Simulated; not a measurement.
C2H6AlFO: results and run times by method

C2H6AlFO (SMILES CC[O][AlH][F]) has 11 atoms, and is taken here as neutral and with spin multiplicity 1. A run at the CCSD(T)/def2-TZVPP level (250 basis functions) needed 80 s, on 4 threads of an Intel Xeon Platinum 8488C (Sapphire Rapids). Every run below took under five minutes.

Neighbour distances include: Al–F 1.64 Å, Al–O 1.67 Å, C–O 1.40 Å, C–C 1.51 Å. Single points, computed with an electronic-structure code. Hardware for each run: 4 threads of an Intel Xeon Platinum 8488C (Sapphire Rapids).

Method      Basis                       Energy (hartree)  Correlation energy (hartree)  HOMO–LUMO gap (eV)  Dipole (D)  Wall time  Notes
LDA         def2-TZVPP (250 functions)  −494.56900        –                             5.48                –           0.95 s
revPBE-D4   def2-TZVPP (250 functions)  −497.43282        –                             5.65                –           1.4 s
B97M-V      def2-TZVPP (250 functions)  −497.44277        –                             6.15                –           4.9 s
r²SCAN-D4   def2-TZVPP (250 functions)  −497.40303        –                             6.31                2.26        2.9 s      also forces
HSE06-D4    def2-TZVPP (250 functions)  −497.15043        –                             7.11                –           2.4 s
PBE0-D4     def2-TZVPP (250 functions)  −497.16944        –                             7.88                –           1.9 s
r²SCAN0-D4  def2-TZVPP (250 functions)  −497.36770        –                             8.34                –           2.5 s
B2PLYP      def2-TZVPP (250 functions)  −497.26772        –                             –                   –           3.5 s      9 frozen orbitals
MP2         def2-QZVPP (478 functions)  −496.69931        −0.98587                      –                   –           14 s       9 frozen orbitals
RPA@PBE     def2-TZVPP (250 functions)  −497.10144        −1.46707                      –                   –           3.3 s      9 frozen orbitals
CCSD(T)     def2-TZVPP (250 functions)  −496.67104        −0.97784                      –                   –           80 s       9 frozen orbitals

With matching settings and hardware, B2PLYP/def2-TZVPP took about 2.4 times as long as revPBE-D4/def2-TZVPP, RPA@PBE/def2-TZVPP about 2.3 times and CCSD(T)/def2-TZVPP about 55 times. No ratio to revPBE-D4/def2-TZVPP is drawn for r²SCAN-D4/def2-TZVPP or MP2/def2-QZVPP, since the runs differ in settings.

The CCSD(T)/def2-TZVPP run was launched with:
    dft run in.yaml --threads 4 --pin off --events-out ev --progress --plain --max-ram 10444MiB

Times are wall-clock times, each measured once on a host shared with other jobs, which makes it rough. The times of the program are those of a development build of December 2026. Unless noted, its times include a search for a lower state from other starts. The results hold for the settings shown, and need not be converged.
